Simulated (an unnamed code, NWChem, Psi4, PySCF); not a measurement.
# What PBE and CCSD(T) cost for CH3LiO

CH3LiO (SMILES [Li][O]C) has 6 atoms, and is taken here as neutral and with spin multiplicity 1. A run at the CCSD(T)/def2-TZVP level (94 basis functions) needed 14 s in the unnamed code, on 1 thread of an Arm Neoverse V2.

Neighbour distances: C–O 1.37 Å, Li–O 1.58 Å, C–H 1.11 Å. Single points, run with the unnamed code.

| Method | Basis | Energy (hartree) | Correlation energy (hartree) | HOMO–LUMO gap (eV) | Wall time | Hardware | Notes |
| --- | --- | --- | --- | --- | --- | --- | --- |
| PBE | def2-TZVP (94 functions) | −122.56041 | – | 2.70 | 3.6 s | 1 thread, Arm Neoverse V2 |  |
| revPBE | def2-TZVP (94 functions) | −122.68212 | – | 2.58 | 4.2 s | 1 thread, Arm Neoverse V2 |  |
| r²SCAN | def2-TZVP (94 functions) | −122.64986 | – | 3.47 | 7.8 s | 1 thread, Arm Neoverse V2 |  |
| HF | def2-TZVP (94 functions) | −121.98505 | – | 9.57 | 1.7 s | 1 thread, Arm Neoverse V2 |  |
| B3LYP | def2-TZVP (94 functions) | −122.73487 | – | 4.18 | 4.8 s | 1 thread, Arm Neoverse V2 |  |
| BHLYP | def2-TZVP (94 functions) | −122.65535 | – | 6.35 | 4.5 s | 1 thread, Arm Neoverse V2 |  |
| PBE0 | def2-TZVP (94 functions) | −122.56816 | – | 4.62 | 4.2 s | 1 thread, Arm Neoverse V2 |  |
| B2PLYP | def2-TZVP (94 functions) | −122.62603 | – | – | 6.3 s | 1 thread, Arm Neoverse V2 | 2 frozen orbitals |
| MP2 | def2-TZVP (94 functions) | −122.44190 | −0.45685 | – | 1.9 s | 1 thread, Arm Neoverse V2 | 2 frozen orbitals |
| RPA@PBE | aug-pcseg-1 (86 functions) | −122.47813 | −0.58877 | – | 6.6 s | 1 thread, Intel Xeon at 2.5 GHz (Skylake/Cascade Lake) | 2 frozen orbitals |
| CCSD(T) | def2-TZVP (94 functions) | −122.47610 | −0.49105 | – | 14 s | 1 thread, Arm Neoverse V2 | 2 frozen orbitals |

On like hardware and at like settings, PBE0/def2-TZVP took about 1.2 times as long as PBE/def2-TZVP, B2PLYP/def2-TZVP about 1.7 times and MP2/def2-TZVP about 0.52 times. A ratio under one can come from fewer iterations or a quieter host. No ratio to PBE/def2-TZVP is drawn for RPA@PBE/aug-pcseg-1 or CCSD(T)/def2-TZVP, since the runs differ in hardware or settings. MP2/def2-TZVP gives 93 % of the correlation energy of CCSD(T)/def2-TZVP.

The geometry is the same as above. Single points, run with NWChem 7.3.0. Each one ran with 1 thread of an Intel Xeon 6975P-C (Granite Rapids).

| Method | Basis | Energy (hartree) | Correlation energy (hartree) | HOMO–LUMO gap (eV) | Dipole (D) | Notes |
| --- | --- | --- | --- | --- | --- | --- |
| PBE | def2-SVP (52 functions) | −122.42012 | – | 2.58 | 4.44 | also forces |
| r²SCAN | 3-21G (33 functions) | −121.92372 | – | – | 4.05 | also forces |
| HF | def2-SVP (52 functions) | −121.84606 | – | – | – | also forces |
| PBE0 | def2-SVP (52 functions) | −122.43018 | – | 4.52 | 4.70 | also forces |
| CCSD(T) | 6-31G** (57 functions) | −122.30493 | −0.36961 | – | – | 2 frozen orbitals |

The geometry is the same as above. Single points, computed with PySCF 2.14.0.

| Method | Basis | Energy (hartree) | Correlation energy (hartree) | HOMO–LUMO gap (eV) | Dipole (D) | Hardware | Notes |
| --- | --- | --- | --- | --- | --- | --- | --- |
| PBE | def2-SVP (52 functions) | −122.42012 | – | 2.58 | 4.44 | 1 thread, Intel Xeon at 2.7 GHz | also forces |
| r²SCAN | 3-21G (33 functions) | −121.92372 | – | 2.87 | 4.05 | 1 thread, Intel Xeon at 2.7 GHz | also forces |
| HF | def2-SVP (52 functions) | −121.84606 | – | 9.51 | 5.12 | 1 thread, Intel Xeon at 2.7 GHz | also forces |
| PBE0 | def2-SVP (52 functions) | −122.43018 | – | 4.52 | 4.70 | 1 thread, Intel Xeon at 2.7 GHz | also forces |
| MP2 | 6-311+G** (84 functions) | −122.35923 | −0.38562 | – | – | 1 thread, Arm Neoverse V2 | 2 frozen orbitals |
| CCSD(T) | 6-31G** (57 functions) | −122.30493 | −0.36961 | – | – | 1 thread, Intel Xeon at 2.7 GHz | 2 frozen orbitals |

The geometry is the same as above. Single points with forces, run with Psi4 1.11. Hardware for each run: 1 thread of an Intel Xeon Platinum 8259CL (Cascade Lake).

| Method | Basis | Energy (hartree) | HOMO–LUMO gap (eV) | Dipole (D) |
| --- | --- | --- | --- | --- |
| PBE | def2-SVP (52 functions) | −122.42012 | 2.58 | 4.44 |
| M06-L | def2-TZVP (94 functions) | −122.71023 | 3.16 | 5.54 |
| BHLYP | def2-TZVP (94 functions) | −122.65535 | 6.35 | 5.20 |

The CCSD(T)/def2-TZVP run was launched with `dft run job.yaml --threads 1 --pin off --max-ram 2610MiB --events-out events.jsonl --progress --plain --runs-dir runs`.

Times are wall-clock times, each measured once on a shared host, where other jobs can slow it. The unnamed code was a development build of December 2026, and later builds may differ in speed. Unless noted, its times include a search for a lower state from other starts. Results belong to these settings; their convergence is not shown here.
